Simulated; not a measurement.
CuSiNH6: results and run times by method

CuSiNH6 has 9 atoms, and is taken here as neutral and with spin multiplicity 1. A run at the CCSD(T)/def2-TZVPP level (221 basis functions) needed 36 s, on 4 threads of an Intel Xeon at 2.6 GHz, building on an earlier run. Every run below took under a minute.

Neighbour distances: Cu–Si 2.27 Å, Cu–N 2.01 Å, Si–H 1.50 Å, N–H 1.01 Å. Single points, run with an electronic-structure code. Settings: no search from other starts. Hardware for each run: 4 threads of an Intel Xeon at 2.6 GHz.

Method      Basis                       Energy (hartree)  Correlation energy (hartree)  HOMO–LUMO gap (eV)  Wall time  Notes
PBE-D4      def2-TZVP (149 functions)   −1987.98009       –                             3.58                1.0 s      started from an earlier run
revPBE-D4   def2-TZVP (149 functions)   −1988.28287       –                             3.54                0.95 s     started from an earlier run
r²SCAN-D4   def2-TZVP (149 functions)   −1988.36937       –                             4.25                1.8 s      started from an earlier run
HF          6-31G (61 functions)        −1985.42056       –                             9.92                0.35 s
PBE0-D4     def2-TZVP (149 functions)   −1988.00708       –                             5.25                1.4 s      started from an earlier run
r²SCANh-D4  def2-TZVP (149 functions)   −1988.34132       –                             4.88                2.1 s      started from an earlier run
ωB97M-V     def2-TZVP (149 functions)   −1988.28502       –                             8.55                3.8 s      started from an earlier run
PBE-QIDH    def2-TZVP (149 functions)   −1987.61916       –                             –                   2.2 s      15 frozen orbitals; started from an earlier run
MP2         def2-TZVP (149 functions)   −1986.65754       −0.80807                      –                   1.1 s      15 frozen orbitals; started from an earlier run
RPA@PBE     def2-TZVP (149 functions)   −1986.95458       −1.17607                      –                   2.0 s      15 frozen orbitals; started from an earlier run
CCSD(T)     def2-TZVPP (221 functions)  −1986.75781       −0.90458                      –                   36 s       15 frozen orbitals; started from an earlier run

No ratio to PBE-D4/def2-TZVP is drawn for the higher levels, because of different settings or a start from an earlier run.

The CCSD(T)/def2-TZVPP run was launched with:
    dft run in.yaml --threads 4 --pin off --events-out ev --progress --plain --max-ram 3916MiB

Each time is the wall time of a single run on a host shared with other jobs, which makes it rough. The program was a development build of December 2026, and later builds may differ in speed. Results belong to these settings; their convergence is not shown here.
